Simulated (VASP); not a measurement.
# The cost of calculations on Sn7S14

The system is a slab of composition Sn7S14. A run at the r²SCAN level (21 atoms, 5×4×1 k mesh) took 27 min in VASP, with 4 MPI ranks on an Intel Xeon 6975P-C (Granite Rapids).

Cell: 21 atoms, edges of 6.059, 6.324 and 25.954 Å, angles of 90°. Single points with forces and stress, computed with VASP 6.6.1. Settings: a 5×4×1 k mesh; no spin polarisation.
- PBEsol (plane waves to 400 eV with PAW (S, Sn_d)): 47 min with 1 MPI rank on an Intel Xeon Platinum 8488C (Sapphire Rapids); gap 0.13 eV, largest force 1.773 eV/Å
- r²SCAN (plane waves to 440 eV with PAW (S, Sn_d)): 27 min with 4 MPI ranks on an Intel Xeon 6975P-C (Granite Rapids); gap 0.35 eV, largest force 1.838 eV/Å

No ratio is drawn from the two times, since the runs differ in hardware and settings. The forces show that the atoms are well away from equilibrium. The time of r²SCAN includes a first step with PBE, which took 7.9 min.

Each step of the r²SCAN run was launched with `mpirun -np 4 vasp_std > vasp.out`.

Times are wall-clock times, each measured once on a host shared with other jobs, which makes it rough. Gaps lie between the cell's highest filled and lowest empty level on the k mesh. The results hold for the settings shown, and need not be converged.
